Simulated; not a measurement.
# How long does HSE06 take for CaMg31S32?

The system is a supercell of composition CaMg31S32. A relaxation of the atoms at the HSE06 level (64 atoms, 1×1×1 shifted k mesh) finished in 28 s, on one NVIDIA GB300 GPU and 8 threads of an Arm Neoverse V2. Every run below took under a minute.

Starting cell: 64 atoms, edges of 10.364 Å, angles of 90°, 17.39 Å³ per atom. Relaxation of the atoms, run with an electronic-structure code. Further output: populations and analysis of states. Settings: plane waves to 420 eV with PAW; a 1×1×1 shifted k mesh; no spin polarisation; symmetry off. HSE06 took 28 s on one NVIDIA GB300 GPU and 8 threads of an Arm Neoverse V2. Result: gap 4.53 eV.

Starting cell: 64 atoms, edges of 10.364 Å, angles of 90°, 17.39 Å³ per atom. Its atoms' positions may differ from those above. Relaxation of the atoms, computed with an electronic-structure code. Further output: populations. Settings: plane waves to 420 eV with PAW; a 1×1×1 shifted k mesh; no spin polarisation; symmetry off. PBEsol took 5.2 s on one NVIDIA GB300 GPU and 8 threads of an Arm Neoverse V2. Result: gap 3.39 eV.

The HSE06 run was launched with `dft run in.yaml --threads 8 --pin off --max-ram 118750MiB --runs-dir r --events-out ev --progress --plain --backend cuda --devices 0,`.

Times are wall-clock times, each measured once on a host shared with other jobs, which makes it rough. Other jobs may have used the GPU too. The times of the program are those of a development build of December 2026. Gaps lie between the cell's highest filled and lowest empty level on the k mesh. Results belong to these settings; their convergence is not shown here.
